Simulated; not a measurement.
# What PBE and PBE0 cost for CH2Cl3Nb

CH2Cl3Nb has 7 atoms, and is taken here as neutral and with spin multiplicity 3, which need not be its ground state. A run at the PBE0-D4/def2-TZVP level (194 basis functions) finished in 5.5 s, on 4 threads of an Intel Xeon Platinum 8488C (Sapphire Rapids). Every run below took under ten seconds.

Neighbour distances: Nb–Cl 2.29 to 2.31 Å, Nb–C 1.90 Å, C–H 1.11 Å. Single points, run with an electronic-structure code. Settings: def2-TZVP (194 functions); unrestricted; no search from other starts; core potential. Each run used 4 threads of an Intel Xeon Platinum 8488C (Sapphire Rapids).

| Method | Energy (hartree) | Wall time | Notes |
| --- | --- | --- | --- |
| PBE-D4 | −1476.47093 | 2.4 s | started from an earlier run |
| r²SCAN-D4 | −1476.98183 | 4.7 s | started from an earlier run |
| PBE0-D4 | −1476.54700 | 5.5 s |  |

No ratio to PBE-D4 is drawn for r²SCAN-D4 or PBE0-D4, because of different settings or a start from an earlier run.

The PBE0-D4 run was launched with `dft run in.yaml --threads 4 --pin off --events-out ev --progress --plain --max-ram 3916MiB`.

Times are wall-clock times, each measured once on a shared host, where other jobs can slow it. The times of the program are those of a development build of December 2026. Results belong to these settings; their convergence is not shown here.
